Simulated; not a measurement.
# Timings for CH5BClFGe: PBE, CCSD(T) and more

CH5BClFGe has 10 atoms, and is taken here as neutral and with spin multiplicity 1. A run at the CCSD(T)/def2-TZVPP level (253 basis functions) needed 4.5 min, on 4 threads of an Arm Neoverse V2. Every run below took under five minutes.

Neighbour distances include: Ge–C 1.98 Å, C–Cl 1.90 Å, B–Cl 2.11 Å, C–F 1.35 Å. Single points, run with an electronic-structure code. Hardware for each run: 4 threads of an Arm Neoverse V2.

| Method | Basis | Energy (hartree) | Correlation energy (hartree) | HOMO–LUMO gap (eV) | Dipole (D) | Wall time | Notes |
| --- | --- | --- | --- | --- | --- | --- | --- |
| PBE-D4 | def2-TZVPP (253 functions) | −2702.35947 | – | 5.08 | 1.56 | 3.0 s | also forces |
| r²SCAN-D4 | def2-TZVPP (253 functions) | −2702.92913 | – | 5.64 | 1.63 | 6.5 s | also forces |
| PBE0-D4 | def2-TZVPP (253 functions) | −2702.46035 | – | 7.53 | – | 4.0 s |  |
| ωB97M-V | def2-TZVPP (253 functions) | −2702.84481 | – | 11.80 | 1.74 | 15 s | also forces |
| ωB97X-V | def2-TZVPP (253 functions) | −2702.74082 | – | 12.13 | – | 10 s |  |
| B2PLYP | def2-TZVPP (253 functions) | −2702.42897 | – | – | – | 7.0 s | 17 frozen orbitals |
| MP2 | def2-QZVPP (480 functions) | −2701.15952 | −1.30100 | – | – | 29 s | 17 frozen orbitals |
| CCSD(T) | def2-TZVPP (253 functions) | −2700.85505 | −1.05853 | – | – | 4.5 min | 17 frozen orbitals |

At the same numerical settings on the same kind of machine, r²SCAN-D4/def2-TZVPP took about 2.2 times as long as PBE-D4/def2-TZVPP, and ωB97M-V/def2-TZVPP about 4.9 times. No ratio to PBE-D4/def2-TZVPP is drawn for the other higher levels, since the runs differ in settings.

The CCSD(T)/def2-TZVPP run was launched with `dft run in.yaml --threads 4 --pin off --events-out ev --progress --plain --max-ram 10444MiB`.

Times are wall-clock times, each measured once on a shared host, where other jobs can slow it. The times of the program are those of a development build of December 2026. Unless noted, its times include a search for a lower state from other starts. Results belong to these settings; their convergence is not shown here.
